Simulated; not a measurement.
# MgAlH2F: results and run times by method

MgAlH2F has 5 atoms, and is taken here as neutral and with spin multiplicity 1. A run at the CCSD(T)/def2-TZVPP level (133 basis functions) needed 16 s, on 2 threads of an Arm Neoverse V2. Every run below took under a minute.

Neighbour distances: Mg–Al 2.87 Å, Al–H 1.70 Å, F–H 0.93 Å. No bond of normal length joins HF and MgAlH, which come within 2.60 Å. Single points, computed with an electronic-structure code. Settings: def2-TZVPP (133 functions). Each run used 2 threads of an Arm Neoverse V2.
- PBE-D4: 1.3 s; energy −543.20315 hartree
- r²SCAN-D4: 2.8 s; energy −543.44728 hartree
- B3LYP-D4: 1.6 s; energy −543.60866 hartree
- PBE0-D4: 1.6 s; energy −543.23845 hartree, HOMO–LUMO gap 3.39 eV
- ωB97M-V: 6.5 s; energy −543.49595 hartree
- CCSD(T) (7 frozen orbitals): 16 s; energy −542.70526 hartree, correlation energy −0.58325 hartree

At the same numerical settings on the same kind of machine, r²SCAN-D4 took about 2.1 times as long as PBE-D4, ωB97M-V about 5.0 times and CCSD(T) about 12 times.

The CCSD(T) run was launched with `dft run in.yaml --threads 2 --pin off --events-out ev --progress --plain --max-ram 4352MiB`.

Each time is the wall time of a single run on a host shared with other jobs, which makes it rough. The times of the program are those of a development build of December 2026. Unless noted, its times include a search for a lower state from other starts. Results belong to these settings; their convergence is not shown here.
